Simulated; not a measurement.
# C8H6O: results and run times by method

C8H6O has 15 atoms, and is taken here with a charge of +1 and with spin multiplicity 2. A run at the CCSD(T)/def2-TZVPP level (363 basis functions) took 4.1 min, on one NVIDIA H100 GPU and 2 threads of an AMD EPYC 7R13 (Zen 3). Every run below took under five minutes.

Neighbour distances: C–O 1.36 Å, C–C 1.35 to 1.44 Å, C–H 1.08 Å. Single points, computed with an electronic-structure code. Settings: unrestricted. Hardware for each run: one NVIDIA H100 GPU and 2 threads of an AMD EPYC 7R13 (Zen 3).

| Method | Basis | Energy (hartree) | Correlation energy (hartree) | Wall time | Notes |
| --- | --- | --- | --- | --- | --- |
| PBE-D4 | def2-TZVPP (363 functions) | −383.06009 | – | 12 s |  |
| r²SCAN-D4 | def2-TZVPP (363 functions) | −383.30836 | – | 13 s |  |
| B3LYP-D4 | def2-TZVPP (363 functions) | −383.54256 | – | 15 s |  |
| PBE0-D4 | def2-TZVPP (363 functions) | −383.07980 | – | 11 s |  |
| ωB97M-V | def2-TZVPP (363 functions) | −383.37327 | – | 36 s |  |
| B2PLYP | def2-TZVPP (363 functions) | −383.19221 | – | 22 s | 9 frozen orbitals |
| MP2 | def2-QZVPP (693 functions) | −382.67479 | −1.49028 | 19 s | 9 frozen orbitals |
| CCSD(T) | def2-TZVPP (363 functions) | −382.69057 | −1.52184 | 4.1 min | 9 frozen orbitals |

No ratio to PBE-D4/def2-TZVPP is drawn for the higher levels, because of different settings or searches for a lower state. ⟨S²⟩ of the unrestricted determinant reaches 1.08, against 0.75 for a pure spin state.

The CCSD(T)/def2-TZVPP run was launched with `dft run in.yaml --threads 2 --pin off --events-out ev --progress --plain --max-ram 32768MiB --backend cuda --devices 0, --max-vram 18GiB`.

Each time is the wall time of a single run on a host shared with other jobs, which makes it rough. Other jobs may have used the GPU too. The program was a development build of December 2026, and later builds may differ in speed. Unless noted, its times include a search for a lower state from other starts. The results hold for the settings shown, and need not be converged.
